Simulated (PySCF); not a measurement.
What OPBE and PBE0 cost for C5H10N2

C5H10N2 (SMILES CNCCCC#N) has 17 atoms, and is taken here as neutral and with spin multiplicity 1. An NMR calculation at the PBE0/pcSseg-1 level (169 basis functions) needed 17 s in PySCF, on 1 thread of an Arm Neoverse V2. Every run below took under a minute.

Neighbour distances: C–N 1.14 to 1.45 Å, C–C 1.44 to 1.53 Å, N–H 1.02 Å, C–H 1.09 to 1.10 Å. NMR calculations with field gradients, run with PySCF 2.14.0 (with in-house routines). Settings: pcSseg-1 (169 functions); density fitting. Each one ran with 1 thread of an Arm Neoverse V2.

Method  Mean C shielding (ppm)  Mean H shielding (ppm)  HOMO–LUMO gap (eV)  Wall time
OPBE    136.5                   29.42                   5.34                24 s
PBE0    134.3                   29.52                   7.59                17 s

No cost ratio is given, since the runs differ in settings.

Each time is the wall time of a single run on a shared host, where other jobs can slow it. Results belong to these settings; their convergence is not shown here.
